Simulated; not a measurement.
The cost of calculations on Ge5

Ge5 has 5 atoms, and is taken here as neutral and with spin multiplicity 3, which need not be its ground state. A run at the MP2/def2-TZVP level (240 basis functions) finished in 20 s, on 4 threads of an Intel Xeon Platinum 8488C (Sapphire Rapids), building on an earlier run. Every run below took under a minute.

Neighbour distances: Ge–Ge 2.44 to 2.84 Å. Single points, run with an electronic-structure code. Settings: unrestricted; no search from other starts. Each run used 4 threads of an Intel Xeon Platinum 8488C (Sapphire Rapids).

Method     Basis                      Energy (hartree)  Correlation energy (hartree)  Wall time  Notes
PBE-D4     def2-TZVP (240 functions)  −10383.54814      –                             4.4 s      started from an earlier run
B97M-V     def2-TZVP (240 functions)  −10383.10971      –                             16 s       started from an earlier run
r²SCAN-D4  def2-TZVP (240 functions)  −10385.04034      –                             11 s       started from an earlier run
HF         STO-3G (90 functions)      −10258.69142      –                             1.8 s
PBE0-D4    def2-TZVP (240 functions)  −10383.78684      –                             14 s       started from an earlier run
MP2        def2-TZVP (240 functions)  −10378.04281      −1.19875                      20 s       45 frozen orbitals; started from an earlier run

No ratio to PBE-D4/def2-TZVP is drawn for the higher levels, because of a start from an earlier run. ⟨S²⟩ of the unrestricted determinant reaches 2.20, against 2.00 for a pure spin state.

The MP2/def2-TZVP run was launched with:
    dft run in.yaml --threads 4 --pin off --events-out ev --progress --plain --max-ram 4787MiB

Times are wall-clock times, each measured once on a shared host, where other jobs can slow it. The program was a development build of December 2026, and later builds may differ in speed. Results belong to these settings; their convergence is not shown here.
